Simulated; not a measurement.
# CH2CaMgSi: results and run times by method

CH2CaMgSi has 6 atoms, and is taken here as neutral and with spin multiplicity 1. A run at the r²SCAN-D4/def2-SVP level (84 basis functions) took 2.8 s, on 1 thread of an Intel Xeon Platinum 8375C (Ice Lake).

Neighbour distances include: Ca–Si 2.78 Å, Ca–Mg 3.16 Å, Ca–C 2.51 Å, Mg–Si 2.69 Å. No bond of normal length joins CHCaMgSi and H, which come within 2.29 Å. Single points, computed with an electronic-structure code. Each run used 1 thread of an Intel Xeon Platinum 8375C (Ice Lake).
- r²SCAN-D4 (def2-SVP, 84 functions; no search from other starts): 2.8 s; energy −1205.91455 hartree
- HF (STO-3G, 38 functions): 0.42 s; energy −1190.92325 hartree

No cost ratio is given, since the runs differ in settings.

The r²SCAN-D4/def2-SVP run was launched with `dft run input.yaml --threads 1 --pin off --max-ram 2610MiB --events-out events.jsonl --progress --plain --runs-dir runs`.

Each time is the wall time of a single run on a host shared with other jobs, which makes it rough. The times of the program are those of a development build of December 2026. Unless noted, its times include a search for a lower state from other starts. Results belong to these settings; their convergence is not shown here.
